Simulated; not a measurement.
# C6H3FN2 at 4 levels of theory: results, times and hardware

C6H3FN2 (SMILES N#Cc1cnccc1F) has 12 atoms, and is taken here as neutral and with spin multiplicity 1. A run at the CCSD(T)/def2-SVP level (141 basis functions) finished in 32 s, on 4 threads of an Arm Neoverse V2. Every run below took under a minute.

Neighbour distances: C–F 1.33 Å, C–N 1.16 to 1.34 Å, C–C 1.39 to 1.43 Å, C–H 1.09 to 1.10 Å. Single points, computed with an electronic-structure code. Hardware for each run: 4 threads of an Arm Neoverse V2.

| Method | Basis | Energy (hartree) | Correlation energy (hartree) | HOMO–LUMO gap (eV) | Dipole (D) | Wall time | Notes |
| --- | --- | --- | --- | --- | --- | --- | --- |
| PBE0 | def2-SVPD (207 functions) | −438.96682 | – | 6.19 | 4.08 | 4.8 s | also forces |
| MP2 | def2-TZVPP (321 functions) | −438.97878 | −1.54134 | – | – | 8.4 s | 9 frozen orbitals |
| CCSD(T) | def2-SVP (141 functions) | −438.26556 | −1.33341 | – | – | 32 s | 9 frozen orbitals |

No ratio to PBE0/def2-SVPD is drawn for MP2/def2-TZVPP or CCSD(T)/def2-SVP, since the runs differ in settings.

Another geometry was used too. Neighbour distances: C–F 1.34 Å, C–N 1.15 to 1.32 Å, C–C 1.38 to 1.41 Å, C–H 1.08 Å. Single point, computed with an electronic-structure code. Settings: def2-SVP (141 functions); no search from other starts. r²SCAN-D4 took 1.8 s on 4 threads of an Arm Neoverse V2. Result: energy −439.19772 hartree.

The CCSD(T)/def2-SVP run was launched with `dft run input.yaml --threads 4 --pin off --max-ram 7830MiB --events-out events.jsonl --progress --plain --runs-dir runs`.

Times are wall-clock times, each measured once on a shared host, where other jobs can slow it. The program was a development build of December 2026, and later builds may differ in speed. Unless noted, its times include a search for a lower state from other starts. Results belong to these settings; their convergence is not shown here.
